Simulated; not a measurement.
# How long does HSE06 take for Ga33Sb31?

The system is a supercell of composition Ga33Sb31 with a charge of +1 per cell. A run at the HSE06 level (64 atoms, 1×1×1 shifted k mesh) finished in 2.1 min, on one NVIDIA GB200 GPU and 8 threads of an Arm Neoverse V2.

Cell: 64 atoms, edges of 12.227 Å, angles of 90°, 28.56 Å³ per atom. Single point with forces, populations and analysis of states, run with an electronic-structure code. Settings: plane waves to 420 eV with PAW; a 1×1×1 shifted k mesh; spin-polarised; symmetry off. HSE06 took 2.1 min on one NVIDIA GB200 GPU and 8 threads of an Arm Neoverse V2. Result: largest force 0.323 eV/Å.

At one k point in this cell, the results of HSE06 may be off.

Starting cell: 64 atoms, edges of 12.227 Å, angles of 90°, 28.56 Å³ per atom. Its atoms' positions may differ from those above. Relaxation of the atoms, run with an electronic-structure code. Further output: populations. Settings: plane waves to 420 eV with PAW; a 1×1×1 shifted k mesh; spin-polarised; symmetry off. PBEsol took 7.8 s on one NVIDIA GB200 GPU and 8 threads of an Arm Neoverse V2. Result: gap 0.04 eV, net moment 0.89 μB.

The HSE06 run was launched with `dft run in.yaml --threads 8 --pin off --max-ram 118750MiB --runs-dir r --events-out ev --progress --plain --backend cuda --devices 0, --max-vram 170GiB`.

Each time is the wall time of a single run on a shared host, where other jobs can slow it. Other jobs may have used the GPU too. The times of the program are those of a development build of December 2026. With spin, its times can include a search for a lower state. Gaps lie between the cell's highest filled and lowest empty level on the k mesh. Results belong to these settings; their convergence is not shown here.
